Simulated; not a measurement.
# What HF and r²SCAN cost for LiBeNO3

LiBeNO3 has 6 atoms, and is taken here as neutral and with spin multiplicity 1. A run at the r²SCAN-D4/def2-SVP level (74 basis functions) needed 1.0 s, on 2 threads of an Arm Neoverse V2. Every run below took under ten seconds.

Neighbour distances: N–O 1.24 Å, Be–O 1.38 to 1.73 Å, Be–N 2.07 Å, Li–O 1.58 Å. Single points, run with an electronic-structure code. Each one ran with 2 threads of an Arm Neoverse V2.

| Method | Basis | Energy (hartree) | Wall time | Notes |
| --- | --- | --- | --- | --- |
| r²SCAN-D4 | def2-SVP (74 functions) | −302.37392 | 1.0 s | no search from other starts |
| HF | STO-3G (30 functions) | −297.17899 | 0.16 s |  |

No ratio is drawn from the two times, since the runs differ in settings.

The r²SCAN-D4/def2-SVP run was launched with `dft run input.yaml --threads 2 --pin off --max-ram 4350MiB --events-out events.jsonl --progress --plain --runs-dir runs`.

Times are wall-clock times, each measured once on a host shared with other jobs, which makes it rough. The times of the program are those of a development build of December 2026. Unless noted, its times include a search for a lower state from other starts. Results belong to these settings; their convergence is not shown here.
